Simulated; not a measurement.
# Ga20C3As20NH9: results and run times by method

The system is a slab of composition Ga20C3As20NH9. A run at the HSE06-D3(BJ) level (53 atoms, 3×2×1 k mesh) needed 86 s, on one NVIDIA H100 GPU and 4 threads of an AMD EPYC 7R13 (Zen 3). Every run below took under five minutes.

Cell: 53 atoms, edges of 7.995, 11.306 and 23.495 Å, angles of 90°. Single points, computed with an electronic-structure code. Settings: a 3×2×1 k mesh; no spin polarisation. Hardware for each run: one NVIDIA H100 GPU and 4 threads of an AMD EPYC 7R13 (Zen 3).
- PBE (plane waves to 420 eV with PAW; also forces): 3.9 s; gap 0.24 eV, largest force 1.509 eV/Å
- RPBE (plane waves to 420 eV with PAW; also forces): 4.2 s; gap 0.31 eV, largest force 1.656 eV/Å
- r²SCAN (plane waves to 500 eV with PAW; also forces): 12 s; gap 0.47 eV, largest force 1.659 eV/Å
- HSE06-D3(BJ) (plane waves to 420 eV with PAW): 86 s; gap 0.85 eV

No ratio to PBE is drawn for r²SCAN or HSE06-D3(BJ), since the runs differ in settings. From PBE to HSE06-D3(BJ) the gap goes from 0.24 to 0.85 eV. The forces show that the atoms are well away from equilibrium.

Times are wall-clock times, each measured once on a host shared with other jobs, which makes it rough. Other jobs may have used the GPU too. The program was a development build of December 2026, and later builds may differ in speed. Gaps lie between the cell's highest filled and lowest empty level on the k mesh. Results belong to these settings; their convergence is not shown here.
